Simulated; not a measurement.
# CHBMgSe at 6 levels of theory: results, times and hardware

CHBMgSe has 5 atoms, and is taken here as neutral and with spin multiplicity 1. A run at the CCSD(T)/def2-TZVPP level (156 basis functions) took 62 s, on 2 threads of an Arm Neoverse V2.

Neighbour distances include: C–Se 1.84 Å, Mg–C 2.17 Å, Mg–B 2.09 Å, B–C 1.40 Å. Single points, computed with an electronic-structure code. Settings: def2-TZVPP (156 functions). Each one ran with 2 threads of an Arm Neoverse V2.
- PBE-D4: 2.7 s; energy −2664.51108 hartree
- r²SCAN-D4: 5.0 s; energy −2664.99628 hartree
- B3LYP-D4: 3.4 s; energy −2665.13844 hartree
- PBE0-D4: 2.9 s; energy −2664.60012 hartree, HOMO–LUMO gap 2.68 eV
- ωB97M-V: 12 s; energy −2664.89679 hartree
- CCSD(T) (12 frozen orbitals): 62 s; energy −2663.22653 hartree, correlation energy −0.78346 hartree

With matching settings and hardware, r²SCAN-D4 took about 1.8 times as long as PBE-D4, ωB97M-V about 4.4 times and CCSD(T) about 23 times.

The CCSD(T) run was launched with `dft run in.yaml --threads 2 --pin off --events-out ev --progress --plain --max-ram 4352MiB`.

Each time is the wall time of a single run on a shared host, where other jobs can slow it. The times of the program are those of a development build of December 2026. Unless noted, its times include a search for a lower state from other starts. The results hold for the settings shown, and need not be converged.
